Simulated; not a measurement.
What PBEsol and r²SCAN cost for PtAg2N2

The system is a crystal of composition PtAg2N2. A relaxation of cell and atoms at the r²SCAN+rVV10 level (10 atoms, 6×6×2 k mesh) needed 2.2 min, on 4 threads of an Arm Neoverse V1. Every run below took under five minutes.

Starting cell: 10 atoms, space group P6_3/mmc, edges of 4.077, 4.077 and 10.108 Å, angles of 90°, 90° and 120°, 14.55 Å³ per atom. Relaxation of cell and atoms, run with an electronic-structure code. Settings: plane waves to 500 eV with PAW; a 6×6×2 k mesh; no spin polarisation. r²SCAN+rVV10 took 2.2 min on 4 threads of an Arm Neoverse V1. Result: relaxed volume 15.04 Å³/atom, no gap.

Starting cell: 10 atoms, space group P6_3/mmc, edges of 3.444, 3.444 and 12.235 Å, angles of 90°, 90° and 120°, 12.56 Å³ per atom. Relaxation of cell and atoms, computed with an electronic-structure code. Further output: fields on a grid. Settings: plane waves to 420 eV with PAW; a 9×9×2 k mesh; no spin polarisation. PBEsol took 3.9 min on 4 threads of an Arm Neoverse V1. Result: relaxed volume 14.55 Å³/atom, no gap.

The r²SCAN+rVV10 run was launched with:
    dft run input.yaml --threads 4 --pin off --max-ram 4608MiB --backend cpu --events-out ev --progress --plain --runs-dir out

Each time is the wall time of a single run on a host shared with other jobs, which makes it rough. The program was a development build of December 2026, and later builds may differ in speed. Results belong to these settings; their convergence is not shown here.
